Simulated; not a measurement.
# Timings for GaBSiNH6F: wPBEh and B97M-V

GaBSiNH6F has 11 atoms, and is taken here with a charge of +1 and with spin multiplicity 2. A run at the B97M-V/aug-cc-pVDZ level (186 basis functions) finished in 28 s, on 4 threads of an Intel Xeon Platinum 8488C (Sapphire Rapids). Every run below took under a minute.

Neighbour distances include: Ga–Si 2.41 Å, Si–N 1.73 Å, B–Si 2.02 Å, B–F 1.32 Å. Single point, computed with an electronic-structure code. Settings: aug-cc-pVDZ (186 functions); unrestricted; density fitting. B97M-V took 28 s on 4 threads of an Intel Xeon Platinum 8488C (Sapphire Rapids). Result: energy −2396.61885 hartree.

Another geometry was used too. Neighbour distances include: Ga–Si 2.41 Å, Si–N 1.48 Å, B–Si 2.08 Å, B–F 1.47 Å. The geometry need not be a minimum. Single point, computed with an electronic-structure code. Settings: 6-31G (79 functions); unrestricted. wPBEh took 4.1 s on 4 threads of an Intel Xeon Platinum 8488C (Sapphire Rapids). Result: energy −2396.04201 hartree.

The B97M-V/aug-cc-pVDZ run was launched with `dft run in.yaml --threads 4 --pin off --events-out ev --progress --plain --max-ram 10444MiB`.

Each time is the wall time of a single run on a shared host, where other jobs can slow it. The times of the program are those of a development build of December 2026. Unless noted, its times include a search for a lower state from other starts. The results hold for the settings shown, and need not be converged.
